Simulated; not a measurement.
What HF and r²SCAN cost for CH3AlFIn

CH3AlFIn has 7 atoms, and is taken here as neutral and with spin multiplicity 1. A run at the r²SCAN-D4/def2-SVP level (87 basis functions) took 4.5 s, on 1 thread of an AMD EPYC (Zen 3). Every run below took under ten seconds.

Neighbour distances: In–Al 3.21 Å, In–C 2.36 Å, Al–F 1.67 Å, C–H 1.10 Å. Single points, run with an electronic-structure code. Each one ran with 1 thread of an AMD EPYC (Zen 3).

Method     Basis                    Energy (hartree)  HOMO–LUMO gap (eV)  Wall time  Notes
r²SCAN-D4  def2-SVP (87 functions)  −572.14366        2.14                4.5 s      no search from other starts; core potential
HF         STO-3G (49 functions)    −6059.01910       –                   1.9 s

No ratio is drawn from the two times, since the runs differ in settings.

The r²SCAN-D4/def2-SVP run was launched with:
    dft run input.yaml --threads 1 --pin off --max-ram 2610MiB --events-out events.jsonl --progress --plain --runs-dir runs

Times are wall-clock times, each measured once on a host shared with other jobs, which makes it rough. The times of the program are those of a development build of December 2026. Unless noted, its times include a search for a lower state from other starts. The results hold for the settings shown, and need not be converged.
